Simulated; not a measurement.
# Timings for C5H3NO2: r²SCAN, CCSD(T) and more

C5H3NO2 (SMILES O=C=Cc1ncco1) has 11 atoms, and is taken here as neutral and with spin multiplicity 1. A run at the CCSD(T)/def2-SVP level (127 basis functions) needed 25 s, on 2 threads of an Intel Xeon at 2.7 GHz. Every run below took under a minute.

Neighbour distances: C–O 1.16 to 1.37 Å, C–N 1.31 to 1.38 Å, C–C 1.33 to 1.44 Å, C–H 1.09 Å. Single points, run with an electronic-structure code. Hardware for each run: 2 threads of an Intel Xeon at 2.7 GHz.

| Method | Basis | Energy (hartree) | Correlation energy (hartree) | Wall time | Notes |
| --- | --- | --- | --- | --- | --- |
| MP2 | def2-TZVPP (290 functions) | −396.78157 | −1.41810 | 11 s | 8 frozen orbitals |
| CCSD(T) | def2-SVP (127 functions) | −396.12947 | −1.22637 | 25 s | 8 frozen orbitals |

No cost ratio is given, since the runs differ in settings.

Another geometry was used too. Neighbour distances: C–O 1.15 to 1.35 Å, C–N 1.30 to 1.36 Å, C–C 1.30 to 1.44 Å, C–H 1.07 to 1.08 Å. Single point, run with an electronic-structure code. Settings: def2-SVP (127 functions); no search from other starts. r²SCAN-D4 took 2.4 s on 2 threads of an Intel Xeon at 2.7 GHz. Result: energy −396.98263 hartree.

The CCSD(T)/def2-SVP run was launched with `dft run input.yaml --threads 2 --pin off --max-ram 4350MiB --events-out events.jsonl --progress --plain --runs-dir runs`.

Each time is the wall time of a single run on a shared host, where other jobs can slow it. The times of the program are those of a development build of December 2026. Unless noted, its times include a search for a lower state from other starts. The results hold for the settings shown, and need not be converged.
